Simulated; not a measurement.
# What r²SCAN and HSE06 cost for In12P11Cl

The system is a supercell of composition In12P11Cl with a charge of +2 per cell. A run at the HSE06 level (24 atoms, 1×1×1 shifted k mesh) took 8.0 s, on one NVIDIA H100 GPU and 4 threads of an AMD EPYC 7R13 (Zen 3). Every run below took under a minute.

Cell: 24 atoms, edges of 8.313, 8.313 and 12.469 Å, angles of 60°, 25.39 Å³ per atom. Single points with forces, populations and analysis of states, run with an electronic-structure code. Settings: a 1×1×1 shifted k mesh; no spin polarisation; symmetry off.

| Method | Basis | Gap (eV) | Largest force (eV/Å) | Wall time | Hardware |
| --- | --- | --- | --- | --- | --- |
| r²SCAN | PAW, 500 eV | 1.62 | 0.057 | 18 s | 4 threads, AMD EPYC 7R13 (Zen 3) |
| HSE06 | PAW, 420 eV | – | 0.092 | 8.0 s | 1 × NVIDIA H100 + 4 threads, AMD EPYC 7R13 (Zen 3) |

No ratio is drawn from the two times, since the runs differ in hardware and settings. At one k point in this cell, the results of HSE06 may be off.

The HSE06 run was launched with `dft run in.yaml --threads 4 --pin off --max-ram 42750MiB --runs-dir r --events-out ev --progress --plain --backend cuda --devices 0, --max-vram 37GiB`.

Each time is the wall time of a single run on a host shared with other jobs, which makes it rough. Other jobs may have used the GPU too. The times of the program are those of a development build of December 2026. Gaps lie between the cell's highest filled and lowest empty level on the k mesh. The 1×1×1 mesh is coarse, and a denser one would cost more. The results hold for the settings shown, and need not be converged.
